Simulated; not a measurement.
# CH4AlF3 at 12 levels of theory: results, times and hardware

CH4AlF3 has 9 atoms, and is taken here as neutral and with spin multiplicity 1. A run at the CCSD(T)/def2-TZVPP level (222 basis functions) took 1.9 min, on 4 threads of an Arm Neoverse V1. Every run below took under five minutes.

Neighbour distances: Al–F 1.64 Å, C–H 1.09 to 1.10 Å. No bond of normal length joins AlF3 and CH4, which come within 2.18 Å. The geometry need not be a minimum. Single points, run with an electronic-structure code. Each run used 4 threads of an Arm Neoverse V1.

| Method | Basis | Energy (hartree) | Correlation energy (hartree) | HOMO–LUMO gap (eV) | Wall time | Notes |
| --- | --- | --- | --- | --- | --- | --- |
| LDA | def2-TZVPP (222 functions) | −579.52022 | – | – | 0.95 s |  |
| PBE-D4 | def2-TZVPP (222 functions) | −582.39038 | – | – | 1.6 s |  |
| B97M-V | def2-TZVPP (222 functions) | −582.70621 | – | – | 8.0 s |  |
| r²SCAN-D4 | def2-TZVPP (222 functions) | −582.70300 | – | – | 3.4 s |  |
| HF | STO-3G (33 functions) | −572.96021 | – | – | 0.10 s |  |
| B3LYP-D4 | def2-TZVPP (222 functions) | −582.91057 | – | – | 2.0 s |  |
| PBE0-D4 | def2-TZVPP (222 functions) | −582.42131 | – | 10.93 | 2.3 s |  |
| ωB97M-V | def2-TZVPP (222 functions) | −582.75885 | – | – | 7.0 s |  |
| PBE-QIDH | def2-TZVPP (222 functions) | −582.29960 | – | – | 4.2 s | 9 frozen orbitals |
| MP2 | def2-QZVPP (418 functions) | −581.98088 | −1.12111 | – | 14 s | 9 frozen orbitals |
| RPA@PBE | def2-TZVPP (222 functions) | −582.35458 | −1.58151 | – | 4.0 s | 9 frozen orbitals |
| CCSD(T) | def2-TZVPP (222 functions) | −581.91029 | −1.07589 | – | 1.9 min | 9 frozen orbitals |

At the same numerical settings on the same kind of machine, PBE-QIDH/def2-TZVPP took about 2.6 times as long as PBE-D4/def2-TZVPP, RPA@PBE/def2-TZVPP about 2.5 times and CCSD(T)/def2-TZVPP about 70 times. No ratio to PBE-D4/def2-TZVPP is drawn for MP2/def2-QZVPP, since the runs differ in settings.

The CCSD(T)/def2-TZVPP run was launched with `dft run in.yaml --threads 4 --pin off --events-out ev --progress --plain --max-ram 9574MiB`.

Times are wall-clock times, each measured once on a shared host, where other jobs can slow it. The times of the program are those of a development build of December 2026. Unless noted, its times include a search for a lower state from other starts. Results belong to these settings; their convergence is not shown here.
